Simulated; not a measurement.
# How long does r²SCAN take for SnAsH3Te?

SnAsH3Te (SMILES [AsH]1[SnH]=[TeH]1) has 6 atoms, and is taken here as neutral and with spin multiplicity 1. A run at the r²SCAN-D4/def2-SVP level (99 basis functions) finished in 1.2 s, on 1 thread of an AMD EPYC 9R45 (Zen 5).

Neighbour distances include: Sn–Te 2.83 Å, As–Te 2.60 Å, Sn–As 2.65 Å, Te–H 1.65 Å. Single points, run with an electronic-structure code. Hardware for each run: 1 thread of an AMD EPYC 9R45 (Zen 5).

| Method | Basis | Energy (hartree) | Wall time | Notes |
| --- | --- | --- | --- | --- |
| r²SCAN-D4 | def2-SVP (99 functions) | −2719.92071 | 1.2 s | no search from other starts; core potential |
| HF | STO-3G (75 functions) | −14721.47427 | 0.74 s |  |

No ratio is drawn from the two times, since the runs differ in settings.

The r²SCAN-D4/def2-SVP run was launched with `dft run input.yaml --threads 1 --pin off --max-ram 2610MiB --events-out events.jsonl --progress --plain --runs-dir runs`.

Each time is the wall time of a single run on a shared host, where other jobs can slow it. The program was a development build of December 2026, and later builds may differ in speed. Unless noted, its times include a search for a lower state from other starts. The results hold for the settings shown, and need not be converged.
